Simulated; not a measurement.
# The cost of calculations on C3H11AlSe

C3H11AlSe (SMILES CCC[SeH+][AlH3-]) has 16 atoms, and is taken here as neutral and with spin multiplicity 1. A run at the r²SCAN-D4/def2-SVP level (147 basis functions) needed 4.5 s, on 2 threads of an Arm Neoverse V2. Every run below took under ten seconds.

Neighbour distances include: Al–Se 2.58 Å, C–Se 1.96 Å, C–C 1.52 Å, Se–H 1.45 Å. Single points, computed with an electronic-structure code. Each run used 2 threads of an Arm Neoverse V2.
- r²SCAN-D4 (def2-SVP, 147 functions; no search from other starts): 4.5 s; energy −2764.33141 hartree, HOMO–LUMO gap 5.57 eV
- HF (STO-3G, 53 functions): 0.38 s; energy −2731.17228 hartree

No ratio is drawn from the two times, since the runs differ in settings.

The r²SCAN-D4/def2-SVP run was launched with `dft run input.yaml --threads 2 --pin off --max-ram 6090MiB --events-out events.jsonl --progress --plain --runs-dir runs`.

Each time is the wall time of a single run on a shared host, where other jobs can slow it. The program was a development build of December 2026, and later builds may differ in speed. Unless noted, its times include a search for a lower state from other starts. The results hold for the settings shown, and need not be converged.
